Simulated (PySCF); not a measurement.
What mPW1PW91 and PBE0 cost for C5H7N

C5H7N (SMILES C=NC1CC1=C) has 13 atoms, and is taken here as neutral and with spin multiplicity 1. An NMR calculation at the PBE0/pcSseg-1 level (137 basis functions) finished in 9.5 s in PySCF, on 1 thread of an Arm Neoverse V2. Every run below took under a minute.

Neighbour distances: C–N 1.26 to 1.41 Å, C–C 1.32 to 1.53 Å, C–H 1.09 to 1.11 Å. NMR calculations, run with PySCF 2.14.0 (with in-house routines). Settings: density fitting. Each run used 1 thread of an Arm Neoverse V2.

Method    Basis                     Mean C shielding (ppm)  Mean H shielding (ppm)  HOMO–LUMO gap (eV)  Wall time  Notes
PBE0      pcSseg-1 (137 functions)  88.6                    26.54                   6.96                9.5 s      also field gradients
mPW1PW91  pcSseg-2 (314 functions)  85.0                    26.52                   6.86                35 s

No cost ratio is given, since the runs differ in settings.

Each time is the wall time of a single run on a shared host, where other jobs can slow it. Results belong to these settings; their convergence is not shown here.
